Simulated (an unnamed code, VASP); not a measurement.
# What r²SCAN cost for BePbN2

The system is a crystal of composition BePbN2. A relaxation of cell and atoms at the r²SCAN+rVV10 level (8 atoms, 8×8×8 k mesh) needed 69 min in VASP, with 1 MPI rank on an Intel Xeon.

Starting cell: 8 atoms, space group I-42d, edges of 5.569 Å, angles of 131.8°, 131.8° and 70.6°, 11.77 Å³ per atom. Relaxation of cell and atoms, run with VASP 6.6.1. Settings: plane waves to 660 eV with PAW (Be, N, Pb_d); an 8×8×8 k mesh; no spin polarisation. r²SCAN+rVV10 took 69 min with 1 MPI rank on an Intel Xeon. Result: relaxed volume 11.84 Å³/atom, gap 0.50 eV.

The time of r²SCAN+rVV10 includes a first relaxation with PBE, which took 15 min.

Starting cell: 8 atoms, space group P1, edges of 5.500, 5.584 and 5.591 Å, angles of 132.5°, 130.8° and 70.8°, 11.75 Å³ per atom. Relaxation of cell and atoms, computed with the unnamed code. Further output: fields on a grid. Settings: plane waves to 420 eV with PAW; a 6×6×6 k mesh; no spin polarisation; PBEsol. Result: relaxed volume 11.77 Å³/atom, gap 0.22 eV.

Each step of the r²SCAN+rVV10 run was launched with `mpirun -np 1 vasp_std > vasp.out`.

Times are wall-clock times, each measured once on a host shared with other jobs, which makes it rough. The unnamed code was a development build of December 2026. Gaps are read on the k mesh, which can miss the band edges. The results hold for the settings shown, and need not be converged.
